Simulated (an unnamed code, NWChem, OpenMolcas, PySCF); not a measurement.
# What CCSD(T) cost for AlBNH4F

AlBNH4F (SMILES [NH2][AlH][BH]F) has 8 atoms, and is taken here as neutral and with spin multiplicity 1. A run at the CCSD(T)/def2-TZVPP level (191 basis functions) finished in 55 s in the unnamed code, on 2 threads of an Arm Neoverse V1.

Neighbour distances include: Al–N 1.77 Å, Al–B 2.17 Å, B–F 1.33 Å, Al–H 1.59 Å. Single points, run with the unnamed code. Each one ran with 2 threads of an Arm Neoverse V1.

| Method | Basis | Energy (hartree) | Correlation energy (hartree) | HOMO–LUMO gap (eV) | Dipole (D) | Wall time | Notes |
| --- | --- | --- | --- | --- | --- | --- | --- |
| LDA | def2-TZVPP (191 functions) | −421.97042 | – | 2.81 | – | 1.2 s |  |
| revPBE-D4 | def2-TZVPP (191 functions) | −424.31757 | – | 3.03 | – | 2.1 s |  |
| B97M-V | def2-TZVPP (191 functions) | −424.32666 | – | 3.32 | – | 8.0 s |  |
| r²SCAN-D4 | def2-TZVPP (191 functions) | −424.30105 | – | 3.45 | 1.01 | 4.6 s | also forces |
| HSE06-D4 | def2-TZVPP (191 functions) | −424.09374 | – | 4.33 | – | 3.2 s |  |
| PBE0-D4 | def2-TZVPP (191 functions) | −424.10900 | – | 5.11 | – | 2.8 s |  |
| r²SCANh-D4 | def2-TZVPP (191 functions) | −424.29019 | – | 4.23 | – | 5.5 s |  |
| PBE-QIDH | def2-TZVPP (191 functions) | −423.99440 | – | – | – | 5.5 s | 8 frozen orbitals |
| MP2 | def2-QZVPP (361 functions) | −423.67386 | −0.68995 | – | – | 17 s | 8 frozen orbitals |
| RPA@PBE | def2-TZVPP (191 functions) | −423.97349 | −1.05337 | – | – | 5.5 s | 8 frozen orbitals |
| CCSD(T) | def2-TZVPP (191 functions) | −423.65896 | −0.69094 | – | – | 55 s | 8 frozen orbitals |

With matching settings and hardware, PBE-QIDH/def2-TZVPP took about 4.4 times as long as LDA/def2-TZVPP, RPA@PBE/def2-TZVPP about 4.4 times and CCSD(T)/def2-TZVPP about 44 times. No ratio to LDA/def2-TZVPP is drawn for r²SCAN-D4/def2-TZVPP or MP2/def2-QZVPP, since the runs differ in settings.

Neighbour distances include: Al–N 1.77 Å, Al–B 2.17 Å, B–F 1.33 Å, Al–H 1.59 Å. Single points, computed with PySCF 2.14.0.

| Method | Basis | Energy (hartree) | Correlation energy (hartree) | HOMO–LUMO gap (eV) | Dipole (D) | Hardware | Notes |
| --- | --- | --- | --- | --- | --- | --- | --- |
| PBE | def2-SVPD (119 functions) | −423.78322 | – | 2.96 | 0.99 | 1 thread, Intel Xeon at 2.7 GHz |  |
| r²SCAN | def2-SVPD (119 functions) | −424.00681 | – | 3.46 | 0.97 | 1 thread, Intel Xeon at 2.7 GHz |  |
| PBE0 | def2-SVPD (119 functions) | −423.81733 | – | 5.12 | 0.84 | 1 thread, Intel Xeon at 2.7 GHz |  |
| MP2 | 6-31G** (80 functions) | −423.34348 | −0.48023 | – | – | 1 thread, Intel Xeon at 2.5 GHz (Skylake/Cascade Lake) | 8 frozen orbitals; also forces |
| CCSD(T) | def2-SVPD (119 functions) | −423.24895 | −0.57625 | – | – | 1 thread, Intel Xeon at 2.7 GHz | 8 frozen orbitals |

The geometry is the same as just above. Single points, computed with OpenMolcas 26.06. Settings: def2-SVPD (119 functions). Each run used 1 thread of an Intel Xeon 6975P-C (Granite Rapids).

| Method | Energy (hartree) | Correlation energy (hartree) | HOMO–LUMO gap (eV) | Dipole (D) | Notes |
| --- | --- | --- | --- | --- | --- |
| PBE | −423.78322 | – | 2.96 | 0.99 | also forces |
| r²SCAN | −424.00682 | – | 3.46 | 0.97 | also forces |
| HF | −422.67270 | – | 11.28 | 0.76 | also forces |
| PBE0 | −423.81733 | – | 5.12 | 0.84 | also forces |
| B2PLYP | −423.85651 | – | – | – | 8 frozen orbitals |
| MP2 | −423.19781 | −0.52511 | – | – | 8 frozen orbitals |
| CCSD(T) | −423.24895 | −0.57625 | – | – | 8 frozen orbitals; Cholesky decomposition |

The geometry is the same as just above. Single points with forces, computed with NWChem 7.3.0. Settings: def2-SVPD (119 functions). Hardware for each run: 1 thread of an Intel Xeon Platinum 8259CL (Cascade Lake).

| Method | Energy (hartree) | Correlation energy (hartree) | HOMO–LUMO gap (eV) | Dipole (D) | Notes |
| --- | --- | --- | --- | --- | --- |
| PBE | −423.78322 | – | – | 0.99 |  |
| HF | −422.67270 | – | 11.28 | 0.76 |  |
| B3LYP | −424.16241 | – | 4.75 | 0.86 |  |
| MP2 | −423.19781 | −0.52511 | – | – | 8 frozen orbitals |

At the same numerical settings on the same kind of machine, B3LYP took about as long as PBE. No ratio to PBE is drawn for MP2, since the runs differ in settings.

The CCSD(T)/def2-TZVPP run was launched with `dft run in.yaml --threads 2 --pin off --events-out ev --progress --plain --max-ram 4352MiB`.

Times are wall-clock times, each measured once on a host shared with other jobs, which makes it rough. The times of the unnamed code are those of a development build of December 2026. Unless noted, its times include a search for a lower state from other starts. Results belong to these settings; their convergence is not shown here.
